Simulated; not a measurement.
# What LDA and CCSD(T) cost for CH5AlCl2S

CH5AlCl2S (SMILES [CH3][Al-]([SH2+])([Cl])[Cl]) has 10 atoms, and is taken here as neutral and with spin multiplicity 1. A run at the CCSD(T)/def2-TZVPP level (269 basis functions) needed 38 s, on 4 threads of an Intel Xeon 6975P-C (Granite Rapids). Every run below took under a minute.

Neighbour distances include: Al–Cl 2.12 Å, Al–S 2.51 Å, Al–C 1.94 Å, S–H 1.35 Å. Single points, run with an electronic-structure code. Each run used 4 threads of an Intel Xeon 6975P-C (Granite Rapids).

| Method | Basis | Energy (hartree) | Correlation energy (hartree) | HOMO–LUMO gap (eV) | Dipole (D) | Wall time | Notes |
| --- | --- | --- | --- | --- | --- | --- | --- |
| LDA | def2-TZVPP (269 functions) | −1596.57319 | – | 5.02 | – | 0.85 s |  |
| revPBE-D4 | def2-TZVPP (269 functions) | −1602.08553 | – | 4.97 | – | 1.3 s |  |
| B97M-V | def2-TZVPP (269 functions) | −1601.98006 | – | 5.55 | – | 4.5 s |  |
| r²SCAN-D4 | def2-TZVPP (269 functions) | −1602.23968 | – | 5.54 | 5.03 | 2.6 s | also forces |
| HSE06-D4 | def2-TZVPP (269 functions) | −1601.74324 | – | 6.50 | – | 2.5 s |  |
| PBE0-D4 | def2-TZVPP (269 functions) | −1601.77537 | – | 7.28 | – | 2.2 s |  |
| ωB97X-V | def2-TZVPP (269 functions) | −1602.12769 | – | 11.87 | – | 4.6 s |  |
| PBE-QIDH | def2-TZVPP (269 functions) | −1601.42645 | – | – | – | 3.4 s | 21 frozen orbitals |
| MP2 | def2-QZVPP (487 functions) | −1600.41425 | −0.90145 | – | – | 13 s | 21 frozen orbitals |
| RPA@PBE | def2-TZVPP (269 functions) | −1600.81099 | −1.40306 | – | – | 3.0 s | 21 frozen orbitals |
| CCSD(T) | def2-TZVPP (269 functions) | −1600.40134 | −0.93432 | – | – | 38 s | 21 frozen orbitals |

With matching settings and hardware, PBE-QIDH/def2-TZVPP took about 2.6 times as long as revPBE-D4/def2-TZVPP, RPA@PBE/def2-TZVPP about 2.3 times and CCSD(T)/def2-TZVPP about 29 times. No ratio to revPBE-D4/def2-TZVPP is drawn for r²SCAN-D4/def2-TZVPP or MP2/def2-QZVPP, since the runs differ in settings.

The CCSD(T)/def2-TZVPP run was launched with `dft run in.yaml --threads 4 --pin off --events-out ev --progress --plain --max-ram 10444MiB`.

Each time is the wall time of a single run on a shared host, where other jobs can slow it. The program was a development build of December 2026, and later builds may differ in speed. Unless noted, its times include a search for a lower state from other starts. Results belong to these settings; their convergence is not shown here.
